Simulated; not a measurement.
# BSi95C96: results and run times by method

The system is a supercell of composition BSi95C96 with a charge of −1 per cell. A run at the HSE06 level (192 atoms, 1×1×1 shifted k mesh) needed 1.9 min, on one NVIDIA GB300 GPU and 8 threads of an Arm Neoverse V2.

Cell: 192 atoms, edges of 12.312, 15.994 and 10.076 Å, angles of 90°, 10.33 Å³ per atom. Single points with forces, populations and analysis of states, run with an electronic-structure code. Settings: a 1×1×1 shifted k mesh; no spin polarisation; symmetry off. Hardware for each run: one NVIDIA GB300 GPU and 8 threads of an Arm Neoverse V2.

| Method | Basis | Gap (eV) | Largest force (eV/Å) | Wall time |
| --- | --- | --- | --- | --- |
| r²SCAN | PAW, 500 eV | 2.97 | 0.275 | 12 s |
| HSE06 | PAW, 420 eV | 3.52 | 0.189 | 1.9 min |

No cost ratio is given, since the runs differ in settings.

The HSE06 run was launched with `dft run in.yaml --threads 8 --pin off --max-ram 118750MiB --runs-dir r --events-out ev --progress --plain --backend cuda --devices 0,`.

Each time is the wall time of a single run on a host shared with other jobs, which makes it rough. Other jobs may have used the GPU too. The times of the program are those of a development build of December 2026. Gaps lie between the cell's highest filled and lowest empty level on the k mesh. Results belong to these settings; their convergence is not shown here.
